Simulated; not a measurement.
What PBE and CCSD(T) cost for Ge3Si2

Ge3Si2 has 5 atoms, and is taken here as neutral and with spin multiplicity 1. A run at the CCSD(T)/def2-SVP level (132 basis functions) needed 10 s, on 4 threads of an Intel Xeon at 2.6 GHz, building on an earlier run. Every run below took under a minute.

Neighbour distances: Ge–Ge 2.52 to 2.54 Å, Ge–Si 2.33 to 2.72 Å, Si–Si 2.26 Å. Single points, computed with an electronic-structure code. Settings: no search from other starts; started from an earlier run. Hardware for each run: 4 threads of an Intel Xeon at 2.6 GHz.

Method     Basis                      Energy (hartree)  Correlation energy (hartree)  HOMO–LUMO gap (eV)  Dipole (D)  Wall time  Notes
PBE-D4     def2-TZVP (218 functions)  −6808.82372       –                             1.53                0.47        2.3 s      also forces
r²SCAN-D4  def2-TZVP (218 functions)  −6809.94202       –                             1.71                –           4.4 s
LC-ωPBE    def2-TZVP (218 functions)  −6808.91620       –                             6.76                –           3.4 s
PBE0-D4    def2-TZVP (218 functions)  −6809.00556       –                             2.89                –           5.5 s
B2PLYP     def2-TZVP (218 functions)  −6808.67671       –                             –                   –           7.0 s      37 frozen orbitals
CCSD(T)    def2-SVP (132 functions)   −6803.81110       −0.87903                      –                   –           10 s       37 frozen orbitals

No ratio to PBE-D4/def2-TZVP is drawn for the higher levels, since the runs differ in settings.

The CCSD(T)/def2-SVP run was launched with:
    dft run in.yaml --threads 4 --pin off --events-out ev --progress --plain --max-ram 4787MiB

Times are wall-clock times, each measured once on a shared host, where other jobs can slow it. The program was a development build of December 2026, and later builds may differ in speed. The results hold for the settings shown, and need not be converged.
